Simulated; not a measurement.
# SnSiH3Cl3 at 2 levels of theory: results, times and hardware

SnSiH3Cl3 has 8 atoms, and is taken here with a charge of −1 and with spin multiplicity 2. A run at the PBE0/def2-SVPD level (161 basis functions) finished in 12 s, on 2 threads of an Intel Xeon Platinum 8259CL (Cascade Lake). Every run below took under a minute.

Neighbour distances: Sn–Si 2.56 Å, Si–Cl 2.06 Å, Sn–H 1.71 Å. Single point, computed with an electronic-structure code. Settings: def2-SVPD (161 functions); unrestricted; no search from other starts; core potential. PBE0 took 12 s on 2 threads of an Intel Xeon Platinum 8259CL (Cascade Lake). Result: energy −1885.24847 hartree.

Another geometry was used too. Neighbour distances: Sn–Si 2.56 Å, Si–Cl 2.05 Å, Sn–H 1.70 Å. Single point with forces, run with an electronic-structure code. Settings: def2-SVPD (161 functions); unrestricted; core potential. B97M-V took 40 s on 4 threads of an Intel Xeon at 2.5 GHz. Result: energy −1885.39062 hartree.

The PBE0 run was launched with `dft run input.yaml --threads 2 --pin off --max-ram 5220MiB --events-out events.jsonl --progress --plain --runs-dir runs`.

Each time is the wall time of a single run on a shared host, where other jobs can slow it. The times of the program are those of a development build of December 2026. Unless noted, its times include a search for a lower state from other starts. The results hold for the settings shown, and need not be converged.
